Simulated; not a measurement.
# The cost of calculations on C5H5NOSi

C5H5NOSi (SMILES C#Cc1cnc([SiH3])o1) has 13 atoms, and is taken here as neutral and with spin multiplicity 1. A run at the CCSD(T)/def2-SVP level (141 basis functions) took 1.7 min, on 2 threads of an AMD EPYC (Zen 3). Every run below took under five minutes.

Neighbour distances include: Si–C 1.89 Å, C–O 1.36 to 1.37 Å, C–N 1.31 to 1.37 Å, C–C 1.21 to 1.41 Å. Single points, run with an electronic-structure code. Each one ran with 2 threads of an AMD EPYC (Zen 3).

| Method | Basis | Energy (hartree) | Correlation energy (hartree) | Wall time | Notes |
| --- | --- | --- | --- | --- | --- |
| MP2 | def2-TZVPP (329 functions) | −611.84811 | −1.31515 | 43 s | 12 frozen orbitals |
| CCSD(T) | def2-SVP (141 functions) | −611.22593 | −1.16328 | 1.7 min | 12 frozen orbitals |

No ratio is drawn from the two times, since the runs differ in settings.

Another geometry was used too. Neighbour distances include: Si–C 1.88 Å, C–O 1.35 to 1.36 Å, C–N 1.30 to 1.35 Å, C–C 1.20 to 1.40 Å. Single point, computed with an electronic-structure code. Settings: def2-SVP (141 functions); no search from other starts. r²SCAN-D4 took 6.0 s on 2 threads of an AMD EPYC (Zen 3). Result: energy −612.37506 hartree, HOMO–LUMO gap 4.09 eV.

The CCSD(T)/def2-SVP run was launched with `dft run input.yaml --threads 2 --pin off --max-ram 5220MiB --events-out events.jsonl --progress --plain --runs-dir runs`.

Each time is the wall time of a single run on a host shared with other jobs, which makes it rough. The times of the program are those of a development build of December 2026. Unless noted, its times include a search for a lower state from other starts. Results belong to these settings; their convergence is not shown here.
